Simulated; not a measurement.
# Ag3Cl4 at 7 levels of theory: results, times and hardware

Ag3Cl4 has 7 atoms, and is taken here as neutral and with spin multiplicity 2. A run at the RPA@PBE/def2-TZVP level (268 basis functions) finished in 31 s, on 4 threads of an Arm Neoverse V1, building on an earlier run.

Neighbour distances: Ag–Ag 2.90 to 2.95 Å, Ag–Cl 2.42 to 2.63 Å. Single points, run with an electronic-structure code. Settings: def2-TZVP (268 functions); unrestricted; no search from other starts; core potential; started from an earlier run. Each one ran with 4 threads of an Arm Neoverse V1.

| Method | Energy (hartree) | Correlation energy (hartree) | Dipole (D) | Wall time | Notes |
| --- | --- | --- | --- | --- | --- |
| PBE-D4 | −2281.34965 | – | 0.65 | 13 s | also forces |
| r²SCAN-D4 | −2282.09189 | – | – | 32 s |  |
| LC-ωPBE | −2281.58252 | – | – | 43 s |  |
| PBE0-D4 | −2281.42482 | – | – | 25 s |  |
| r²SCANh-D4 | −2282.03062 | – | – | 40 s |  |
| MP2 | −2278.78059 | −2.21744 | – | 34 s | 20 frozen orbitals |
| RPA@PBE | −2279.58220 | −3.16381 | – | 31 s | 20 frozen orbitals |

No ratio to PBE-D4 is drawn for the higher levels, since the runs differ in settings.

The RPA@PBE run was launched with `dft run in.yaml --threads 4 --pin off --events-out ev --progress --plain --max-ram 4787MiB`.

Times are wall-clock times, each measured once on a host shared with other jobs, which makes it rough. The program was a development build of December 2026, and later builds may differ in speed. Results belong to these settings; their convergence is not shown here.
